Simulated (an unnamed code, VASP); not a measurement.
Mn at 5 levels of theory: results, times and hardware

The system is a crystal of composition Mn. A run at the HSE06 level (1 atom, 8×8×8 k mesh) finished in VASP, with 1 MPI rank on an AMD EPYC 7R13 (Zen 3).

Starting cell: 1 atom, space group Pm-3m, edges of 2.332 Å, angles of 90°, 12.69 Å³ per atom. Relaxations of cell and atoms, computed with the unnamed code. Settings: a 13×13×13 k mesh; no spin polarisation.

Method  Basis                      Relaxed volume (Å³/atom)  Gap (eV)  Wall time  Hardware                                             Notes
LDA     PAW (another set), 420 eV  11.09                     none      2.2 s      2 threads, Arm Neoverse V2
RPBE    PAW (another set), 420 eV  12.21                     none      2.0 s      2 threads, Arm Neoverse V2
r²SCAN  PAW (another set), 500 eV  11.54                     none      21 s       1 thread, Intel Xeon Platinum 8259CL (Cascade Lake)  also fields on a grid

No ratio to LDA is drawn for r²SCAN, since the runs differ in hardware and settings.

Another cell: 1 atom, space group Im-3m, edges of 2.413 Å, angles of 109.5°, 10.82 Å³ per atom. Single points with fields on a grid, run with VASP 6.6.1. Settings: an 8×8×8 k mesh; no spin polarisation. Each one ran with 1 MPI rank on an AMD EPYC 7R13 (Zen 3).

Method  Basis                Gap (eV)  Pressure (GPa)
PBE     PAW (Mn_pv), 500 eV  none      −0.4
HSE06   PAW (Mn_pv), 400 eV  none      −13.6

Each step of the HSE06 run was launched with:
    mpirun -np 1 vasp_std > vasp.out

Each time is the wall time of a single run on a host shared with other jobs, which makes it rough. The unnamed code was a development build of December 2026, and later builds may differ in speed. The results hold for the settings shown, and need not be converged.
